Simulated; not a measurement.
# CGeP at 12 levels of theory: results, times and hardware

CGeP has 3 atoms, and is taken here with a charge of +1 and with spin multiplicity 1. A run at the CCSDT(Q)/cc-pVTZ level (107 basis functions) finished in 25 s, on one NVIDIA H100 GPU and 2 threads of an AMD EPYC 7R13 (Zen 3). Every run below took under a minute.

Neighbour distances: Ge–C 1.86 Å, C–P 1.57 Å. Single points, run with an electronic-structure code.

| Method | Basis | Energy (hartree) | Correlation energy (hartree) | Wall time | Hardware | Notes |
| --- | --- | --- | --- | --- | --- | --- |
| PBE | cc-pVDZ (59 functions) | −2455.56460 | – | 2.0 s | 1 thread, Arm Neoverse V1 | unrestricted |
| revPBE | cc-pVDZ (59 functions) | −2455.85472 | – | 2.0 s | 1 thread, Arm Neoverse V1 | unrestricted |
| r²SCAN | cc-pVDZ (59 functions) | −2456.01033 | – | 5.5 s | 1 thread, Arm Neoverse V1 | unrestricted |
| HF | cc-pVDZ (59 functions) | −2453.62288 | – | 4.7 s | 1 thread, Arm Neoverse V1 | unrestricted |
| B3LYP | cc-pVDZ (59 functions) | −2456.14432 | – | 3.0 s | 1 thread, Arm Neoverse V1 | unrestricted |
| PBE0 | cc-pVDZ (59 functions) | −2455.63563 | – | 3.0 s | 1 thread, Arm Neoverse V1 | unrestricted |
| ωB97M-V | cc-pVDZ (59 functions) | −2455.94318 | – | 11 s | 1 thread, Arm Neoverse V1 | unrestricted |
| B2PLYP | cc-pVDZ (59 functions) | −2455.50597 | – | 7.5 s | 1 thread, Arm Neoverse V1 | 20 frozen orbitals; unrestricted |
| MP2 | STO-3G (32 functions) | −2425.99767 | −0.19708 | 0.93 s | 1 thread, Arm Neoverse V1 | no frozen orbitals; also forces |
| RPA@PBE | cc-pVDZ (59 functions) | −2454.06452 | −0.48110 | 3.9 s | 1 thread, Arm Neoverse V1 | 20 frozen orbitals; unrestricted |
| CCSD(T) | cc-pVDZ (59 functions) | −2453.94935 | −0.33016 | 1.9 s | 1 thread, Arm Neoverse V1 | 20 frozen orbitals |
| CCSD(T) | cc-pVTZ (107 functions) | −2454.10104 | −0.38966 | 16 s | 1 thread, AMD EPYC 7R13 (Zen 3) | 20 frozen orbitals; also forces |
| CCSDT(Q) | cc-pVTZ (107 functions) | −2454.10433 | −0.38880 | 25 s | 1 × NVIDIA H100 + 2 threads, AMD EPYC 7R13 (Zen 3) | 20 frozen orbitals; unrestricted |

No ratio to PBE/cc-pVDZ is drawn for the higher levels, because of different hardware or settings or searches for a lower state. ⟨S²⟩ of the unrestricted determinant reaches 0.52, against 0.00 for a pure spin state. The T1 diagnostic reaches 0.089, so coupled cluster is less dependable here than usual.

The CCSDT(Q)/cc-pVTZ run was launched with `dft run in.yaml --threads 2 --pin off --events-out ev --progress --plain --max-ram 16896MiB --backend cuda --devices 0, --max-vram 18GiB`.

Each time is the wall time of a single run on a shared host, where other jobs can slow it. Other jobs may have used the GPU too. The program was a development build of December 2026, and later builds may differ in speed. Unless noted, its times include a search for a lower state from other starts. The results hold for the settings shown, and need not be converged.
